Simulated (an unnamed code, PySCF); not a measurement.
# What PBE and CCSD(T) cost for GeSiH6

GeSiH6 has 8 atoms, and is taken here with a charge of +1 and with spin multiplicity 2. A run at the CCSD(T)/def2-TZVPP level (174 basis functions) took 71 s in the unnamed code, on 4 threads of an Arm Neoverse V2, building on an earlier run.

Neighbour distances: Ge–Si 2.38 Å, Ge–H 1.54 Å, Si–H 1.49 Å. Single points, run with the unnamed code. Settings: unrestricted. Each one ran with 4 threads of an Arm Neoverse V2.
- PBE-D4 (def2-TZVP, 121 functions; no search from other starts; started from an earlier run): 1.2 s; energy −2369.24080 hartree
- r²SCAN-D4 (def2-TZVP, 121 functions; no search from other starts; started from an earlier run): 3.3 s; energy −2369.67642 hartree
- PBE0-D4 (def2-TZVP, 121 functions): 1.9 s; energy −2369.32679 hartree
- CCSD(T) (def2-TZVPP, 174 functions; 14 frozen orbitals; no search from other starts; started from an earlier run): 71 s; energy −2367.86074 hartree, correlation energy −0.42544 hartree

No ratio to PBE-D4/def2-TZVP is drawn for r²SCAN-D4/def2-TZVP, PBE0-D4/def2-TZVP or CCSD(T)/def2-TZVPP, because of different settings or a start from an earlier run.

Neighbour distances: Ge–Si 2.38 Å, Ge–H 1.54 Å, Si–H 1.49 Å. Single point, run with PySCF 2.14.0. Settings: def2-TZVPP (174 functions); unrestricted; MP2 (14 frozen orbitals). Result: energy −2367.80685 hartree, correlation energy −0.37151 hartree.

The CCSD(T)/def2-TZVPP run was launched with `dft run in.yaml --threads 4 --pin off --events-out ev --progress --plain --max-ram 3916MiB`.

Each time is the wall time of a single run on a host shared with other jobs, which makes it rough. The times of the unnamed code are those of a development build of December 2026. Unless noted, its times include a search for a lower state from other starts. Results belong to these settings; their convergence is not shown here.
